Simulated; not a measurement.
How long does CCSD(T) take for Rb2H?

Rb2H has 3 atoms, and is taken here as neutral and with spin multiplicity 2. A run at the CCSD(T)/def2-TZVPD level (75 basis functions) finished in 4.6 s, on 4 threads of an Intel Xeon at 2.5 GHz, building on an earlier run.

Neighbour distances: Rb–Rb 4.26 Å, Rb–H 2.61 Å. Single points, run with an electronic-structure code. Settings: unrestricted; no search from other starts; core potential; started from an earlier run. Each one ran with 4 threads of an Intel Xeon at 2.5 GHz.

Method      Basis                      Energy (hartree)  Correlation energy (hartree)  Dipole (D)  Wall time  Notes
BLYP-D4     def2-TZVP (72 functions)   −48.69313         –                             –           2.2 s
PBE-D4      def2-TZVP (72 functions)   −48.75022         –                             –           1.9 s
r²SCAN-D4   def2-TZVP (72 functions)   −48.77762         –                             1.11        4.0 s      also forces
HF          def2-TZVP (72 functions)   −48.15399         –                             –           0.60 s
HSE06-D4    def2-TZVP (72 functions)   −48.74604         –                             –           2.4 s
r²SCAN0-D4  def2-TZVP (72 functions)   −48.74897         –                             –           3.8 s
r²SCANh-D4  def2-TZVP (72 functions)   −48.76611         –                             –           4.1 s
MP2         def2-TZVP (72 functions)   −48.30616         −0.15217                      –           0.70 s     no frozen orbitals
RPA@PBE     def2-TZVP (72 functions)   −48.42554         −0.28355                      –           2.5 s      no frozen orbitals
CCSD(T)     def2-TZVPD (75 functions)  −48.33705         −0.18216                      –           4.6 s      no frozen orbitals

No ratio to PBE-D4/def2-TZVP is drawn for the higher levels, because of different settings or a start from an earlier run.

The CCSD(T)/def2-TZVPD run was launched with:
    dft run in.yaml --threads 4 --pin off --events-out ev --progress --plain --max-ram 3916MiB

Times are wall-clock times, each measured once on a shared host, where other jobs can slow it. The times of the program are those of a development build of December 2026. Results belong to these settings; their convergence is not shown here.
